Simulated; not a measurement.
# CH3ClOSn at 2 levels of theory: results, times and hardware

CH3ClOSn has 7 atoms, and is taken here with a charge of −1 and with spin multiplicity 2. A run at the B3LYP5/def2-mTZVP level (110 basis functions) needed 2.8 s, on 4 threads of an Intel Xeon Platinum 8259CL (Cascade Lake).

Neighbour distances: Sn–Cl 2.39 Å, Sn–O 1.96 Å, C–O 1.41 Å, C–H 1.09 to 1.10 Å. Single points, computed with an electronic-structure code. Settings: unrestricted; core potential. Hardware for each run: 4 threads of an Intel Xeon Platinum 8259CL (Cascade Lake).

| Method | Basis | Energy (hartree) | Wall time | Notes |
| --- | --- | --- | --- | --- |
| LDA | def2-SVPD (126 functions) | −786.77890 | 3.7 s |  |
| B3LYP5 | def2-mTZVP (110 functions) | −789.66244 | 2.8 s | also forces |

No ratio is drawn from the two times, since the runs differ in settings.

The B3LYP5/def2-mTZVP run was launched with `dft run in.yaml --threads 4 --pin off --events-out ev --progress --plain --max-ram 10444MiB`.

Times are wall-clock times, each measured once on a host shared with other jobs, which makes it rough. The program was a development build of December 2026, and later builds may differ in speed. Unless noted, its times include a search for a lower state from other starts. Results belong to these settings; their convergence is not shown here.
